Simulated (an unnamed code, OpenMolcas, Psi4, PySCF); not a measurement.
# GeCl2: results and run times by method

GeCl2 has 3 atoms, and is taken here with a charge of +1 and with spin multiplicity 2. A run at the CCSDT(Q)/cc-pVTZ level (111 basis functions) took 1.7 min in the unnamed code, on one NVIDIA H100 GPU and 2 threads of an AMD EPYC 7R13 (Zen 3).

Neighbour distances: Ge–Cl 2.18 Å. Single points, computed with the unnamed code. Settings: cc-pVTZ (111 functions); unrestricted.

| Method | Energy (hartree) | Correlation energy (hartree) | Wall time | Hardware | Notes |
| --- | --- | --- | --- | --- | --- |
| PBE | −2996.51535 | – | 8.0 s | 1 × NVIDIA H100 + 2 threads, AMD EPYC 7R13 (Zen 3) |  |
| revPBE | −2996.87713 | – | 7.0 s | 1 × NVIDIA H100 + 2 threads, AMD EPYC 7R13 (Zen 3) |  |
| r²SCAN | −2997.12383 | – | 13 s | 1 × NVIDIA H100 + 2 threads, AMD EPYC 7R13 (Zen 3) |  |
| HF | −2994.18451 | – | 4.5 s | 1 thread, AMD EPYC 7R13 (Zen 3) |  |
| B3LYP | −2997.27035 | – | 5.0 s | 1 × NVIDIA H100 + 2 threads, AMD EPYC 7R13 (Zen 3) |  |
| PBE0 | −2996.63060 | – | 4.6 s | 1 × NVIDIA H100 + 2 threads, AMD EPYC 7R13 (Zen 3) |  |
| ωB97M-V | −2997.03757 | – | 7.5 s | 1 × NVIDIA H100 + 2 threads, AMD EPYC 7R13 (Zen 3) |  |
| B2PLYP | −2996.52777 | – | 12 s | 1 × NVIDIA H100 + 2 threads, AMD EPYC 7R13 (Zen 3) | 24 frozen orbitals |
| RPA@PBE | −2994.88921 | −0.76175 | 6.5 s | 1 × NVIDIA H100 + 2 threads, AMD EPYC 7R13 (Zen 3) | 24 frozen orbitals |
| CCSD(T) | −2994.68476 | −0.50024 | 24 s | 1 × NVIDIA H100 + 2 threads, AMD EPYC 7R13 (Zen 3) | 24 frozen orbitals |
| CCSDT(Q) | −2994.68824 | −0.50372 | 1.7 min | 1 × NVIDIA H100 + 2 threads, AMD EPYC 7R13 (Zen 3) | 24 frozen orbitals |

No ratio to PBE is drawn for the higher levels, because of searches for a lower state. CCSDT(Q) lies 3.48 millihartree below CCSD(T).

Another geometry was used too. Neighbour distances: Ge–Cl 2.16 Å. Single points, computed with PySCF 2.14.0. Settings: STO-3G (36 functions); unrestricted. Each one ran with 1 thread of an Arm Neoverse V1.

| Method | Energy (hartree) | Correlation energy (hartree) | Notes |
| --- | --- | --- | --- |
| PBE | −2962.40006 | – |  |
| r²SCAN | −2963.24023 | – |  |
| PBE0 | −2962.70088 | – |  |
| B2PLYP | −2962.54462 | – | 19 frozen orbitals |
| MP2 | −2960.75759 | −0.04419 | 19 frozen orbitals |
| CISD | −2960.77228 | −0.05888 | 19 frozen orbitals |
| CCSD(T) | −2960.77734 | −0.06394 | 19 frozen orbitals |
| CCSDT | −2960.77874 | −0.06533 | 19 frozen orbitals |

CCSDT lies 1.40 millihartree below CCSD(T).

Neighbour distances: Ge–Cl 2.18 Å. Single points, computed with OpenMolcas 26.06. Settings: aug-cc-pVDZ (90 functions). Hardware for each run: 1 thread of an AMD EPYC 7R43 (Zen 3).

| Method | Energy (hartree) | Notes |
| --- | --- | --- |
| PBE | −2996.41567 | unrestricted |
| r²SCAN | −2997.02357 | unrestricted |
| HF | −2994.08283 | unrestricted |
| B3LYP | −2997.17017 | unrestricted |
| CCSD(T) | −2994.49540 | 19 frozen orbitals; restricted open-shell |

The geometry is the same as just above. Single points, run with Psi4 1.11. Settings: aug-cc-pVDZ (90 functions); unrestricted. Each one ran with 1 thread of an Intel Xeon at 2.5 GHz (Skylake/Cascade Lake).

| Method | Energy (hartree) | Correlation energy (hartree) | Notes |
| --- | --- | --- | --- |
| PBE | −2996.41566 | – |  |
| r²SCAN | −2997.02337 | – |  |
| HF | −2994.08283 | – |  |
| ωB97X-V | −2996.75570 | – |  |
| DSD-PBEP86 | −2995.54564 | – | 19 frozen orbitals; density fitting for correlation |
| MP3 | −2994.47553 | −0.39270 | 19 frozen orbitals |
| CCSD(T) | −2994.49535 | −0.41252 | 19 frozen orbitals |

The CCSDT(Q)/cc-pVTZ run was launched with `dft run in.yaml --threads 2 --pin off --events-out ev --progress --plain --max-ram 24576MiB --backend cuda --devices 0, --max-vram 18GiB`.

Each time is the wall time of a single run on a host shared with other jobs, which makes it rough. Other jobs may have used the GPU too. The unnamed code was a development build of December 2026, and later builds may differ in speed. Unless noted, its times include a search for a lower state from other starts. Results belong to these settings; their convergence is not shown here.
